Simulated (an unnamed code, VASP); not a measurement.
# Al36N37H3: results and run times by method

The system is a slab of composition Al36N37H3. A run at the HSE06-D3(BJ) level (76 atoms, 1×1×1 k mesh) finished in 65 s in the unnamed code, on 8 threads of an Arm Neoverse V2.

Cell: 76 atoms, edges of 9.336, 9.964 and 21.788 Å, angles of 90°. Single points, computed with the unnamed code. Settings: a 1×1×1 k mesh; no spin polarisation. Each run used 8 threads of an Arm Neoverse V2.
- PBE (plane waves to 420 eV with PAW; also forces): 7.2 s; gap 1.52 eV, largest force 2.514 eV/Å
- RPBE (plane waves to 420 eV with PAW; also forces): 6.6 s; gap 1.53 eV, largest force 2.401 eV/Å
- r²SCAN (plane waves to 500 eV with PAW; also forces): 30 s; gap 1.88 eV, largest force 2.910 eV/Å
- HSE06-D3(BJ) (plane waves to 420 eV with PAW): 65 s; gap 2.58 eV

No ratio to PBE is drawn for r²SCAN or HSE06-D3(BJ), since the runs differ in settings. From PBE to HSE06-D3(BJ) the gap goes from 1.52 to 2.58 eV. The forces show that the atoms are well away from equilibrium.

The cell is the same as above. Single point with forces, stress and fields on a grid, run with VASP 6.6.1. Settings: plane waves to 580 eV with PAW (Al, H, N); a 1×1×1 k mesh; no spin polarisation; r²SCAN on one NVIDIA H100 GPU and 1 MPI rank on an AMD EPYC 7R13 (Zen 3). Result: gap 1.88 eV, largest force 2.915 eV/Å.

The forces show that the atoms are well away from equilibrium.

The HSE06-D3(BJ) run was launched with `dft run input.yaml --threads 8 --pin off --max-ram 20480MiB --backend cpu --events-out ev --progress --plain --runs-dir out`.

Each time is the wall time of a single run on a shared host, where other jobs can slow it. The unnamed code was a development build of December 2026, and later builds may differ in speed. Gaps lie between the cell's highest filled and lowest empty level on the k mesh. Results belong to these settings; their convergence is not shown here.
